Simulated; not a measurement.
# The cost of calculations on C2H7BF2

C2H7BF2 has 12 atoms, and is taken here as neutral and with spin multiplicity 1. A run at the CCSD(T)/def2-TZVPP level (253 basis functions) took 1.7 min, on 8 threads of an Arm Neoverse V1.

Neighbour distances include: B–F 1.32 Å, C–C 1.52 Å, B–C 1.56 Å, C–H 1.09 to 1.10 Å. No bond of normal length joins C2H5BF2 and H2, which come within 2.95 Å. The geometry need not be a minimum. Single points, computed with an electronic-structure code. Each run used 8 threads of an Arm Neoverse V1.

| Method | Basis | Energy (hartree) | Correlation energy (hartree) | HOMO–LUMO gap (eV) | Wall time | Notes |
| --- | --- | --- | --- | --- | --- | --- |
| BLYP-D4 | def2-TZVPP (253 functions) | −305.13043 | – | – | 1.1 s |  |
| PBE-D4 | def2-TZVPP (253 functions) | −304.84825 | – | – | 1.1 s |  |
| B97M-V | def2-TZVPP (253 functions) | −305.13958 | – | – | 4.6 s |  |
| r²SCAN-D4 | def2-TZVPP (253 functions) | −305.04774 | – | – | 2.2 s |  |
| HF | STO-3G (32 functions) | −299.42362 | – | – | 0.10 s |  |
| B3LYP-D4 | def2-TZVPP (253 functions) | −305.22385 | – | – | 1.2 s |  |
| PBE0-D4 | def2-TZVPP (253 functions) | −304.87228 | – | 9.87 | 1.4 s |  |
| ωB97M-V | def2-TZVPP (253 functions) | −305.08085 | – | – | 4.0 s |  |
| PBE-QIDH | def2-TZVPP (253 functions) | −304.83446 | – | – | 2.6 s | 5 frozen orbitals |
| MP2 | def2-QZVPP (495 functions) | −304.68051 | −1.05232 | – | 12 s | 5 frozen orbitals |
| RPA@PBE | def2-TZVPP (253 functions) | −305.12531 | −1.56533 | – | 2.9 s | 5 frozen orbitals |
| CCSD(T) | def2-TZVPP (253 functions) | −304.65669 | −1.04281 | – | 1.7 min | 5 frozen orbitals |

With matching settings and hardware, PBE-QIDH/def2-TZVPP took about 2.3 times as long as PBE-D4/def2-TZVPP, RPA@PBE/def2-TZVPP about 2.6 times and CCSD(T)/def2-TZVPP about 91 times. No ratio to PBE-D4/def2-TZVPP is drawn for MP2/def2-QZVPP, since the runs differ in settings.

The CCSD(T)/def2-TZVPP run was launched with `dft run in.yaml --threads 8 --pin off --events-out ev --progress --plain --max-ram 19148MiB`.

Each time is the wall time of a single run on a host shared with other jobs, which makes it rough. The times of the program are those of a development build of December 2026. Unless noted, its times include a search for a lower state from other starts. The results hold for the settings shown, and need not be converged.
